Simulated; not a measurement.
Sn31O63F at 2 levels of theory: results, times and hardware

The system is a supercell of composition Sn31O63F with a charge of −2 per cell. A run at the r²SCAN level (95 atoms, 1×1×1 k mesh) needed 6.2 s, on one NVIDIA H100 GPU and 4 threads of an AMD EPYC 7R13 (Zen 3). Every run below took under ten seconds.

Cell: 95 atoms, edges of 11.626, 11.626 and 13.654 Å, angles of 54°, 54° and 71.9°, 12.71 Å³ per atom. Single points with forces, computed with an electronic-structure code. Settings: a 1×1×1 k mesh; spin-polarised; total moment held. Hardware for each run: one NVIDIA H100 GPU and 4 threads of an AMD EPYC 7R13 (Zen 3).

Method  Basis                         Gap (eV)  Largest force (eV/Å)  Net moment (μB)  Wall time  Notes
PBE     PAW (an earlier set), 420 eV  0.09      0.040                 1.00             4.8 s      started from an earlier run
r²SCAN  PAW (an earlier set), 500 eV  0.09      0.475                 1.00             6.2 s

No cost ratio is given, since the runs differ in settings.

Times are wall-clock times, each measured once on a shared host, where other jobs can slow it. Other jobs may have used the GPU too. The program was a development build of December 2026, and later builds may differ in speed. With spin, its times can include a search for a lower state. Gaps lie between the cell's highest filled and lowest empty level on the k mesh. The results hold for the settings shown, and need not be converged.
